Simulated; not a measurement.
Timings for BeZn3Te4: PBE and r²SCAN

The system is a crystal of composition BeZn3Te4. A run at the r²SCAN level (8 atoms, 6×6×6 k mesh) finished in 47 s, on 2 threads of an Arm Neoverse V1. Every run below took under a minute.

Cell: 8 atoms, space group I-42m, edges of 7.340 Å, angles of 131.7°, 131.7° and 70.6°, 26.97 Å³ per atom. Single points with forces and stress, run with an electronic-structure code. Settings: a 6×6×6 k mesh; no spin polarisation. Hardware for each run: 2 threads of an Arm Neoverse V1.

Method  Basis        Gap (eV)  Pressure (GPa)  Largest force (eV/Å)  Wall time  Notes
PBE     PAW, 420 eV  1.74      1.2             0.139                 32 s       also bands on a path
r²SCAN  PAW, 500 eV  2.29      0.0             0.000                 47 s

No ratio is drawn from the two times, since the runs differ in settings.

The r²SCAN run was launched with:
    dft run input.yaml --threads 2 --pin off --max-ram 3686MiB --backend cpu --events-out ev --progress --plain --runs-dir out

Times are wall-clock times, each measured once on a host shared with other jobs, which makes it rough. The times of the program are those of a development build of December 2026. Gaps are read on the k mesh, which can miss the band edges. Results belong to these settings; their convergence is not shown here.
